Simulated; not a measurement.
# C4H7Br at 11 levels of theory: results, times and hardware

C4H7Br (SMILES CC(C)=CBr) has 12 atoms, and is taken here as neutral and with spin multiplicity 1. A run at the CCSD(T)/def2-TZVPP level (270 basis functions) took 7.5 min, on 4 threads of an Intel Xeon at 2.5 GHz.

Neighbour distances: C–Br 1.89 Å, C–C 1.33 to 1.50 Å, C–H 1.08 to 1.09 Å. Single points, computed with an electronic-structure code. Hardware for each run: 4 threads of an Intel Xeon at 2.5 GHz.

| Method | Basis | Energy (hartree) | Correlation energy (hartree) | HOMO–LUMO gap (eV) | Dipole (D) | Wall time | Notes |
| --- | --- | --- | --- | --- | --- | --- | --- |
| LDA | def2-TZVPP (270 functions) | −2725.79909 | – | 4.83 | – | 2.9 s |  |
| revPBE-D4 | def2-TZVPP (270 functions) | −2730.60076 | – | 4.90 | – | 4.4 s |  |
| B97M-V | def2-TZVPP (270 functions) | −2730.38324 | – | 5.41 | – | 15 s |  |
| r²SCAN-D4 | def2-TZVPP (270 functions) | −2730.72736 | – | 5.30 | 2.14 | 9.1 s | also forces |
| HSE06-D4 | def2-TZVPP (270 functions) | −2730.34845 | – | 6.19 | – | 10 s |  |
| PBE0-D4 | def2-TZVPP (270 functions) | −2730.35427 | – | 6.97 | – | 7.5 s |  |
| r²SCANh-D4 | def2-TZVPP (270 functions) | −2730.72079 | – | 6.07 | – | 14 s |  |
| PBE-QIDH | def2-TZVPP (270 functions) | −2730.01452 | – | – | – | 20 s | 13 frozen orbitals |
| MP2 | def2-QZVPP (527 functions) | −2729.37513 | −1.31410 | – | – | 75 s | 13 frozen orbitals |
| RPA@PBE | def2-TZVPP (270 functions) | −2729.48507 | −1.53401 | – | – | 9.5 s | 13 frozen orbitals |
| CCSD(T) | def2-TZVPP (270 functions) | −2729.03992 | −1.03536 | – | – | 7.5 min | 13 frozen orbitals |

On like hardware and at like settings, PBE-QIDH/def2-TZVPP took about 6.7 times as long as LDA/def2-TZVPP, RPA@PBE/def2-TZVPP about 3.3 times and CCSD(T)/def2-TZVPP about 150 times. No ratio to LDA/def2-TZVPP is drawn for r²SCAN-D4/def2-TZVPP or MP2/def2-QZVPP, since the runs differ in settings.

The CCSD(T)/def2-TZVPP run was launched with `dft run in.yaml --threads 4 --pin off --events-out ev --progress --plain --max-ram 10444MiB`.

Each time is the wall time of a single run on a host shared with other jobs, which makes it rough. The times of the program are those of a development build of December 2026. Unless noted, its times include a search for a lower state from other starts. The results hold for the settings shown, and need not be converged.
